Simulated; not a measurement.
# What HF and r²SCAN cost for C4H4BrClSi

C4H4BrClSi (SMILES ClC1=CC=C[SiH]1Br) has 11 atoms, and is taken here as neutral and with spin multiplicity 1. A run at the r²SCAN-D4/def2-SVP level (144 basis functions) took 9.3 s, on 2 threads of an Intel Xeon at 2.5 GHz (Skylake/Cascade Lake). Every run below took under ten seconds.

Neighbour distances include: Si–Br 2.21 Å, C–Cl 1.71 Å, Si–C 1.88 to 1.90 Å, C–C 1.34 to 1.45 Å. Single points, computed with an electronic-structure code. Hardware for each run: 2 threads of an Intel Xeon at 2.5 GHz (Skylake/Cascade Lake).
- r²SCAN-D4 (def2-SVP, 144 functions; no search from other starts): 9.3 s; energy −3477.87925 hartree, HOMO–LUMO gap 2.97 eV
- HF (STO-3G, 60 functions): 1.9 s; energy −3436.80657 hartree

No ratio is drawn from the two times, since the runs differ in settings.

The r²SCAN-D4/def2-SVP run was launched with `dft run input.yaml --threads 2 --pin off --max-ram 5220MiB --events-out events.jsonl --progress --plain --runs-dir runs`.

Times are wall-clock times, each measured once on a host shared with other jobs, which makes it rough. The program was a development build of December 2026, and later builds may differ in speed. Unless noted, its times include a search for a lower state from other starts. The results hold for the settings shown, and need not be converged.
